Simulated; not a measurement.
# The cost of calculations on Si2ClF

Si2ClF has 4 atoms, and is taken here as neutral and with spin multiplicity 1. A run at the CCSD(T)/def2-TZVPP level (157 basis functions) finished in 21 s, on 1 thread of an Intel Xeon 6975P-C (Granite Rapids).

Neighbour distances: Si–Cl 2.18 to 2.53 Å, Si–Si 2.44 Å, Si–F 1.67 Å. Single points, computed with an electronic-structure code. Each one ran with 1 thread of an Intel Xeon 6975P-C (Granite Rapids).

| Method | Basis | Energy (hartree) | Correlation energy (hartree) | HOMO–LUMO gap (eV) | Dipole (D) | Wall time | Notes |
| --- | --- | --- | --- | --- | --- | --- | --- |
| PBE0 | def2-TZVPD (172 functions) | −1138.62653 | – | 2.46 | 1.94 | 3.9 s | also forces |
| CCSD(T) | def2-TZVPP (157 functions) | −1137.58089 | −0.69947 | – | – | 21 s | 16 frozen orbitals |

No ratio is drawn from the two times, since the runs differ in settings.

The CCSD(T)/def2-TZVPP run was launched with `dft run input.yaml --threads 1 --pin off --max-ram 2610MiB --events-out events.jsonl --progress --plain --runs-dir runs`.

Each time is the wall time of a single run on a host shared with other jobs, which makes it rough. The times of the program are those of a development build of December 2026. Unless noted, its times include a search for a lower state from other starts. Results belong to these settings; their convergence is not shown here.
